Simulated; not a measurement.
# Timings for Ga11Sb12H32: PBE, MP2 and more

Ga11Sb12H32 has 55 atoms, and is taken here with a charge of +1 and with spin multiplicity 1. A run at the MP2/def2-SVP level (824 basis functions) needed 25 s, on one NVIDIA H100 GPU and 11 threads of an AMD EPYC 7R13 (Zen 3), building on an earlier run. Every run below took under a minute.

Neighbour distances: Ga–Sb 2.62 to 2.74 Å, Sb–H 1.71 to 1.72 Å, Ga–H 1.57 to 1.58 Å. Single points, computed with an electronic-structure code. Settings: no search from other starts; core potential; started from an earlier run. Each run used one NVIDIA H100 GPU and 11 threads of an AMD EPYC 7R13 (Zen 3).

| Method | Basis | Energy (hartree) | Correlation energy (hartree) | HOMO–LUMO gap (eV) | Wall time | Notes |
| --- | --- | --- | --- | --- | --- | --- |
| PBE-D4 | def2-TZVP (1320 functions) | −24072.77069 | – | 3.06 | 14 s | density fitting |
| r²SCAN-D4 | def2-TZVP (1320 functions) | −24077.01220 | – | 3.41 | 16 s | density fitting; also forces |
| PBE0-D4 | def2-TZVP (1320 functions) | −24073.38192 | – | 4.56 | 28 s | density fitting |
| MP2 | def2-SVP (824 functions) | −24046.79736 | −3.97950 | – | 25 s | 147 frozen orbitals |

No ratio to PBE-D4/def2-TZVP is drawn for r²SCAN-D4/def2-TZVP, PBE0-D4/def2-TZVP or MP2/def2-SVP, because of different settings or a start from an earlier run.

The MP2/def2-SVP run was launched with `dft run in.yaml --threads 11 --pin off --events-out ev --progress --plain --max-ram 174080MiB --backend cuda --devices 0, --max-vram 75GiB`.

Times are wall-clock times, each measured once on a host shared with other jobs, which makes it rough. The program was a development build of December 2026, and later builds may differ in speed. Results belong to these settings; their convergence is not shown here.
